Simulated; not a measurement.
# How long does PBE0 take for Be2Te?

Be2Te has 3 atoms, and is taken here as neutral and with spin multiplicity 1. A run at the PBE0-D4/def2-TZVP level (88 basis functions) needed 0.55 s, on 4 threads of an Arm Neoverse V2.

Neighbour distances: Be–Te 2.24 Å, Be–Be 2.09 Å. Single points, computed with an electronic-structure code. Settings: def2-TZVP (88 functions); core potential. Hardware for each run: 4 threads of an Arm Neoverse V2.
- PBE-D4 (no search from other starts; started from an earlier run): 0.50 s; energy −297.40490 hartree, HOMO–LUMO gap 1.27 eV
- r²SCAN-D4 (no search from other starts; started from an earlier run): 1.2 s; energy −297.55394 hartree, HOMO–LUMO gap 1.47 eV
- PBE0-D4: 0.55 s; energy −297.43023 hartree, HOMO–LUMO gap 2.66 eV

No ratio to PBE-D4 is drawn for r²SCAN-D4 or PBE0-D4, because of different settings or a start from an earlier run.

The PBE0-D4 run was launched with `dft run in.yaml --threads 4 --pin off --events-out ev --progress --plain --max-ram 3916MiB`.

Each time is the wall time of a single run on a shared host, where other jobs can slow it. The program was a development build of December 2026, and later builds may differ in speed. Unless noted, its times include a search for a lower state from other starts. Results belong to these settings; their convergence is not shown here.
